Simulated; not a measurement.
# Timings for BNH3ClF2: PBE and PBE0

BNH3ClF2 has 8 atoms, and is taken here as neutral and with spin multiplicity 1. A geometry optimisation at the PBE0-D4/def2-SVP level (89 basis functions) took 26 s, on 2 threads of an Intel Xeon Platinum 8488C (Sapphire Rapids).

Neighbour distances at the start include: B–Cl 1.83 Å, B–F 1.32 Å, B–N 1.39 Å, F–H 0.92 Å. No bond of normal length joins BNH2ClF and HF, which come within 2.53 Å. Geometry optimisation, run with an electronic-structure code. Settings: def2-SVP (89 functions). PBE0-D4 took 26 s on 2 threads of an Intel Xeon Platinum 8488C (Sapphire Rapids). Result: energy −740.65435 hartree, dipole 2.92 D.

Neighbour distances at the start include: B–Cl 1.84 Å, B–F 1.34 Å, B–N 1.40 Å, F–H 0.93 Å. No bond of normal length joins BNH2ClF and HF, which come within 2.52 Å. Geometry optimisation, run with an electronic-structure code. Settings: def2-SVP (89 functions). PBE took 17 s on 2 threads of an Intel Xeon Platinum 8259CL (Cascade Lake). Result: energy −740.59897 hartree, dipole 2.95 D.

The PBE0-D4 run was launched with `dft run input.yaml --threads 2 --pin off --max-ram 3072MiB --backend cpu --events-out ev --progress --plain --runs-dir out`.

Times are wall-clock times, each measured once on a host shared with other jobs, which makes it rough. The program was a development build of December 2026, and later builds may differ in speed. Unless noted, its times include a search for a lower state from other starts. Results belong to these settings; their convergence is not shown here.
